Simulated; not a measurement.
LaPb3: results and run times by method

The system is a crystal of composition LaPb3. A relaxation of cell and atoms at the r²SCAN level (4 atoms, 10×10×10 k mesh) finished in 33 s, on 4 threads of an Arm Neoverse V1. Every run below took under a minute.

Starting cell: 4 atoms, space group Pm-3m, edges of 4.906 Å, angles of 90°, 29.52 Å³ per atom. Relaxations of cell and atoms, run with an electronic-structure code. Settings: no spin polarisation.

Method  Basis        k mesh    Relaxed volume (Å³/atom)  Gap (eV)  Wall time  Hardware
PBE     PAW, 420 eV  8×8×8     30.85                     none      23 s       1 thread, Intel Xeon 6975P-C (Granite Rapids)
PBEsol  PAW, 420 eV  10×10×10  29.08                     none      15 s       4 threads, Arm Neoverse V1
r²SCAN  PAW, 500 eV  10×10×10  30.29                     none      33 s       4 threads, Arm Neoverse V1

No ratio to PBE is drawn for r²SCAN, since the runs differ in hardware and settings.

The r²SCAN run was launched with:
    dft run input.yaml --threads 4 --pin off --max-ram 10240MiB --backend cpu --events-out ev --progress --plain --runs-dir out

Each time is the wall time of a single run on a shared host, where other jobs can slow it. The program was a development build of December 2026, and later builds may differ in speed. Results belong to these settings; their convergence is not shown here.
